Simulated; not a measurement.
# What PBEsol and HSE06 cost for InGa15N16

The system is a periodic cell of composition InGa15N16. A run at the HSE06 level (192 atoms, 1×1×1 k mesh) needed 3.3 min, on one NVIDIA GB200 GPU and 8 threads of an Arm Neoverse V2. Every run below took under five minutes.

Cell: 192 atoms, space group P1, edges of 12.804, 16.669 and 10.435 Å, angles of 90°, 11.60 Å³ per atom. Single point with forces, populations and analysis of states, run with an electronic-structure code. Settings: plane waves to 420 eV with PAW; a 1×1×1 k mesh; no spin polarisation. HSE06 took 3.3 min on one NVIDIA GB200 GPU and 8 threads of an Arm Neoverse V2. Result: gap 2.96 eV, largest force 0.125 eV/Å.

Starting cell: 192 atoms, space group P1, edges of 12.816, 16.648 and 10.435 Å, angles of 90°, 11.60 Å³ per atom. Relaxation of the atoms and part of the cell, run with an electronic-structure code. Further output: populations. Settings: plane waves to 420 eV with PAW; a 1×1×1 shifted k mesh; no spin polarisation. PBEsol took 9.8 s on one NVIDIA GB200 GPU and 8 threads of an Arm Neoverse V2. Result: relaxed volume 11.60 Å³/atom, gap 3.66 eV.

The HSE06 run was launched with `dft run in.yaml --threads 8 --pin off --max-ram 118750MiB --runs-dir r --events-out ev --progress --plain --backend cuda --devices 0, --max-vram 170GiB`.

Times are wall-clock times, each measured once on a shared host, where other jobs can slow it. Other jobs may have used the GPU too. The times of the program are those of a development build of December 2026. Gaps are read on the k mesh, which can miss the band edges. The results hold for the settings shown, and need not be converged.
